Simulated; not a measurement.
C6H5ClO2 at 2 levels of theory: results, times and hardware

C6H5ClO2 (SMILES O=COC1=CCC(Cl)=C1) has 14 atoms, and is taken here as neutral and with spin multiplicity 1. A run at the r²SCAN-D4/def2-SVP level (155 basis functions) took 2.1 s, on 4 threads of an Arm Neoverse V1. Every run below took under ten seconds.

Neighbour distances: C–Cl 1.71 Å, C–O 1.19 to 1.38 Å, C–C 1.34 to 1.49 Å, C–H 1.07 to 1.10 Å. Single points, computed with an electronic-structure code. Each one ran with 4 threads of an Arm Neoverse V1.

Method     Basis                     Energy (hartree)  Wall time  Notes
r²SCAN-D4  def2-SVP (155 functions)  −841.59759        2.1 s      no search from other starts
HF         STO-3G (54 functions)     −829.53462        0.28 s

No cost ratio is given, since the runs differ in settings.

The r²SCAN-D4/def2-SVP run was launched with:
    dft run input.yaml --threads 4 --pin off --max-ram 7830MiB --events-out events.jsonl --progress --plain --runs-dir runs

Each time is the wall time of a single run on a host shared with other jobs, which makes it rough. The program was a development build of December 2026, and later builds may differ in speed. Unless noted, its times include a search for a lower state from other starts. Results belong to these settings; their convergence is not shown here.
